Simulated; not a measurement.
# How long does CCSD(T) take for C6H8OS?

C6H8OS (SMILES COc1ccsc1C) has 16 atoms, and is taken here as neutral and with spin multiplicity 1. A run at the CCSD(T)/def2-SVP level (156 basis functions) finished in 2.2 min, on 2 threads of an Arm Neoverse V1. Every run below took under five minutes.

Neighbour distances: C–S 1.73 to 1.74 Å, C–O 1.36 to 1.41 Å, C–C 1.38 to 1.49 Å, C–H 1.10 to 1.11 Å. Single points, run with an electronic-structure code. Hardware for each run: 2 threads of an Arm Neoverse V1.

| Method | Basis | Energy (hartree) | Correlation energy (hartree) | Wall time | Notes |
| --- | --- | --- | --- | --- | --- |
| MP2 | def2-TZVPP (371 functions) | −705.74378 | −1.39672 | 33 s | 12 frozen orbitals |
| CCSD(T) | def2-SVP (156 functions) | −705.09588 | −1.23315 | 2.2 min | 12 frozen orbitals |

No cost ratio is given, since the runs differ in settings.

Another geometry was used too. Neighbour distances: C–S 1.72 to 1.73 Å, C–O 1.37 to 1.41 Å, C–C 1.36 to 1.49 Å, C–H 1.07 to 1.10 Å. Single point, run with an electronic-structure code. Settings: def2-SVP (156 functions); no search from other starts. r²SCAN-D4 took 6.0 s on 2 threads of an Arm Neoverse V1. Result: energy −706.29142 hartree, HOMO–LUMO gap 4.16 eV.

The CCSD(T)/def2-SVP run was launched with `dft run input.yaml --threads 2 --pin off --max-ram 5220MiB --events-out events.jsonl --progress --plain --runs-dir runs`.

Times are wall-clock times, each measured once on a shared host, where other jobs can slow it. The program was a development build of December 2026, and later builds may differ in speed. Unless noted, its times include a search for a lower state from other starts. The results hold for the settings shown, and need not be converged.
